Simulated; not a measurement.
# BGeSiNH8 at 3 levels of theory: results, times and hardware

BGeSiNH8 (SMILES B[SiH2][GeH2][NH2]) has 12 atoms, and is taken here as neutral and with spin multiplicity 1. A run at the CCSD(T)/def2-SVP level (118 basis functions) needed 13 s, on 2 threads of an Intel Xeon 6975P-C (Granite Rapids). Every run below took under a minute.

Neighbour distances include: Ge–Si 2.45 Å, Ge–N 1.87 Å, B–Si 1.97 Å, Ge–H 1.55 Å. Single points, computed with an electronic-structure code. Each one ran with 2 threads of an Intel Xeon 6975P-C (Granite Rapids).

| Method | Basis | Energy (hartree) | Correlation energy (hartree) | Wall time | Notes |
| --- | --- | --- | --- | --- | --- |
| MP2 | def2-TZVPP (264 functions) | −2448.81229 | −0.70778 | 7.2 s | 16 frozen orbitals |
| CCSD(T) | def2-SVP (118 functions) | −2448.30510 | −0.66617 | 13 s | 16 frozen orbitals |

No ratio is drawn from the two times, since the runs differ in settings.

Another geometry was used too. Neighbour distances include: Ge–Si 2.37 Å, Ge–N 1.83 Å, B–Si 1.94 Å, Ge–H 1.52 to 1.54 Å. Single point, computed with an electronic-structure code. Settings: def2-SVP (118 functions); no search from other starts. r²SCAN-D4 took 1.7 s on 2 threads of an Intel Xeon 6975P-C (Granite Rapids). Result: energy −2450.36680 hartree, HOMO–LUMO gap 2.60 eV.

The CCSD(T)/def2-SVP run was launched with `dft run input.yaml --threads 2 --pin off --max-ram 5220MiB --events-out events.jsonl --progress --plain --runs-dir runs`.

Each time is the wall time of a single run on a host shared with other jobs, which makes it rough. The times of the program are those of a development build of December 2026. Unless noted, its times include a search for a lower state from other starts. Results belong to these settings; their convergence is not shown here.
